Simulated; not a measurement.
# The cost of calculations on Si2H2F2

Si2H2F2 has 6 atoms, and is taken here as neutral and with spin multiplicity 1. A run at the CCSD(T)/def2-TZVPP level (174 basis functions) needed 57 s, on 2 threads of an Intel Xeon at 2.5 GHz. Every run below took under a minute.

Neighbour distances: Si–Si 2.45 Å, Si–F 1.61 to 1.62 Å, Si–H 1.49 Å. Single points, computed with an electronic-structure code. Settings: def2-TZVPP (174 functions). Each run used 2 threads of an Intel Xeon at 2.5 GHz.
- PBE-D4: 3.2 s; energy −779.55556 hartree
- r²SCAN-D4: 6.0 s; energy −779.90062 hartree
- B3LYP-D4: 5.5 s; energy −780.09206 hartree
- PBE0-D4: 3.9 s; energy −779.60554 hartree, HOMO–LUMO gap 3.41 eV
- ωB97M-V: 13 s; energy −779.95365 hartree
- CCSD(T) (12 frozen orbitals): 57 s; energy −778.84912 hartree, correlation energy −0.76722 hartree

At the same numerical settings on the same kind of machine, r²SCAN-D4 took about 1.9 times as long as PBE-D4, ωB97M-V about 3.9 times and CCSD(T) about 18 times.

The CCSD(T) run was launched with `dft run in.yaml --threads 2 --pin off --events-out ev --progress --plain --max-ram 4352MiB`.

Each time is the wall time of a single run on a shared host, where other jobs can slow it. The times of the program are those of a development build of December 2026. Unless noted, its times include a search for a lower state from other starts. Results belong to these settings; their convergence is not shown here.
